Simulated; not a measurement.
What BLYP and CCSD(T) cost for C5B5

C5B5 has 10 atoms, and is taken here with a charge of −1 and with spin multiplicity 1. A run at the CCSD(T)/def2-SVPD level (200 basis functions) took 35 s, on 4 threads of an Intel Xeon 6975P-C (Granite Rapids), building on an earlier run. Every run below took under a minute.

Neighbour distances: C–C 1.33 to 1.50 Å, B–C 1.36 to 1.74 Å, B–B 1.57 to 2.05 Å. Single points, computed with an electronic-structure code. Settings: no search from other starts; started from an earlier run. Each one ran with 4 threads of an Intel Xeon 6975P-C (Granite Rapids).

Method     Basis                       Energy (hartree)  Correlation energy (hartree)  HOMO–LUMO gap (eV)  Wall time  Notes
BLYP-D4    def2-TZVPD (370 functions)  −314.54934        –                             0.31                4.1 s
revPBE-D4  def2-TZVPD (370 functions)  −314.59505        –                             0.33                3.9 s
r²SCAN-D4  def2-TZVPD (370 functions)  −314.43241        –                             0.46                5.5 s
PBE0-D4    def2-TZVPD (370 functions)  −314.21189        –                             1.73                11 s
B2PLYP     def2-TZVPD (370 functions)  −314.32693        –                             –                   22 s       10 frozen orbitals
MP2        def2-TZVPD (370 functions)  −313.73867        −1.20924                      –                   11 s       10 frozen orbitals
CCSD(T)    def2-SVPD (200 functions)   −313.34217        −1.14692                      –                   35 s       10 frozen orbitals

No ratio to BLYP-D4/def2-TZVPD is drawn for the higher levels, because of different settings or a start from an earlier run.

The CCSD(T)/def2-SVPD run was launched with:
    dft run in.yaml --threads 4 --pin off --events-out ev --progress --plain --max-ram 4787MiB

Each time is the wall time of a single run on a host shared with other jobs, which makes it rough. The program was a development build of December 2026, and later builds may differ in speed. Results belong to these settings; their convergence is not shown here.
